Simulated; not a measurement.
# CH4Al2Si at 2 levels of theory: results, times and hardware

CH4Al2Si (SMILES [AlH+][Si-]=[CH][AlH2]) has 8 atoms, and is taken here as neutral and with spin multiplicity 1. A run at the r²SCAN-D4/def2-SVP level (88 basis functions) needed 1.6 s, on 1 thread of an Intel Xeon 6975P-C (Granite Rapids). Every run below took under ten seconds.

Neighbour distances include: Al–Si 2.40 Å, Si–C 1.80 Å, Al–C 1.94 Å, Al–H 1.56 to 1.64 Å. Single points, run with an electronic-structure code. Hardware for each run: 1 thread of an Intel Xeon 6975P-C (Granite Rapids).
- r²SCAN-D4 (def2-SVP, 88 functions; no search from other starts): 1.6 s; energy −814.34861 hartree, HOMO–LUMO gap 1.16 eV
- HF (STO-3G, 36 functions): 0.16 s; energy −803.15399 hartree

No cost ratio is given, since the runs differ in settings.

The r²SCAN-D4/def2-SVP run was launched with `dft run input.yaml --threads 1 --pin off --max-ram 2610MiB --events-out events.jsonl --progress --plain --runs-dir runs`.

Each time is the wall time of a single run on a shared host, where other jobs can slow it. The program was a development build of December 2026, and later builds may differ in speed. Unless noted, its times include a search for a lower state from other starts. Results belong to these settings; their convergence is not shown here.
